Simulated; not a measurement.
# What PBE and PBE0 cost for Al4Te6

Al4Te6 has 10 atoms, and is taken here with a charge of −1 and with spin multiplicity 2. A run at the PBE0-D4/def2-SVP level (228 basis functions) needed 36 s, on 4 threads of an Arm Neoverse V1, building on an earlier run. Every run below took under a minute.

Neighbour distances: Te–Te 2.81 Å, Al–Te 2.52 to 2.87 Å, Al–Al 2.70 to 2.86 Å. Single points, run with an electronic-structure code. Settings: def2-SVP (228 functions); unrestricted; no search from other starts; core potential; started from an earlier run. Hardware for each run: 4 threads of an Arm Neoverse V1.

| Method | Energy (hartree) | Wall time | Notes |
| --- | --- | --- | --- |
| PBE-D4 | −2577.52541 | 19 s | also forces |
| r²SCAN-D4 | −2578.61243 | 43 s |  |
| PBE0-D4 | −2577.72488 | 36 s |  |

No ratio to PBE-D4 is drawn for r²SCAN-D4 or PBE0-D4, since the runs differ in settings.

The PBE0-D4 run was launched with `dft run in.yaml --threads 4 --pin off --events-out ev --progress --plain --max-ram 6963MiB`.

Each time is the wall time of a single run on a shared host, where other jobs can slow it. The program was a development build of December 2026, and later builds may differ in speed. Results belong to these settings; their convergence is not shown here.
